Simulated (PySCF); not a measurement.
# How long does ωB97X take for WO2Cl3?

WO2Cl3 has 6 atoms, and is taken here with a charge of −1 and with spin multiplicity 1. A run at the ωB97X level (114 basis functions) needed 8.5 s in PySCF, on 2 threads of an Arm Neoverse V1, building on an earlier run. Every run below took under ten seconds.

Neighbour distances: W–Cl 2.40 to 2.42 Å, W–O 1.72 Å. Single points with forces, run with PySCF 2.14.0. Settings: W def2-SVP with ECP60, O def2-SVP, Cl def2-SVP (114 functions); density fitting; started from an earlier run. Each one ran with 2 threads of an Arm Neoverse V1.
- BLYP: 6.5 s; energy −1597.92142 hartree, HOMO–LUMO gap 3.12 eV
- BP86: 6.5 s; energy −1598.21891 hartree, HOMO–LUMO gap 3.16 eV
- TPSS: 8.4 s; energy −1598.05923 hartree, HOMO–LUMO gap 3.32 eV
- ωB97X: 8.5 s; energy −1597.90810 hartree, HOMO–LUMO gap 9.70 eV

No ratio to BLYP is drawn for TPSS or ωB97X, because of a start from an earlier run.

The ωB97X run was launched with `OMP_NUM_THREADS=2 python run.py`.

Times are wall-clock times, each measured once on a host shared with other jobs, which makes it rough. The results hold for the settings shown, and need not be converged.
